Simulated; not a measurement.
# Timings for AlSi3H6F: HF and r²SCAN

AlSi3H6F has 11 atoms, and is taken here as neutral and with spin multiplicity 1. A run at the r²SCAN-D4/def2-SVP level (116 basis functions) needed 1.6 s, on 2 threads of an Intel Xeon 6975P-C (Granite Rapids). Every run below took under ten seconds.

Neighbour distances include: Si–Si 2.29 to 2.33 Å, Al–Si 2.69 Å, Al–F 1.67 Å, Si–H 1.48 to 1.51 Å. Single points, computed with an electronic-structure code. Hardware for each run: 2 threads of an Intel Xeon 6975P-C (Granite Rapids).
- r²SCAN-D4 (def2-SVP, 116 functions; no search from other starts): 1.6 s; energy −1213.63825 hartree, HOMO–LUMO gap 0.76 eV
- HF (STO-3G, 47 functions): 0.22 s; energy −1197.06965 hartree

No ratio is drawn from the two times, since the runs differ in settings.

The r²SCAN-D4/def2-SVP run was launched with `dft run input.yaml --threads 2 --pin off --max-ram 4350MiB --events-out events.jsonl --progress --plain --runs-dir runs`.

Each time is the wall time of a single run on a host shared with other jobs, which makes it rough. The times of the program are those of a development build of December 2026. Unless noted, its times include a search for a lower state from other starts. The results hold for the settings shown, and need not be converged.
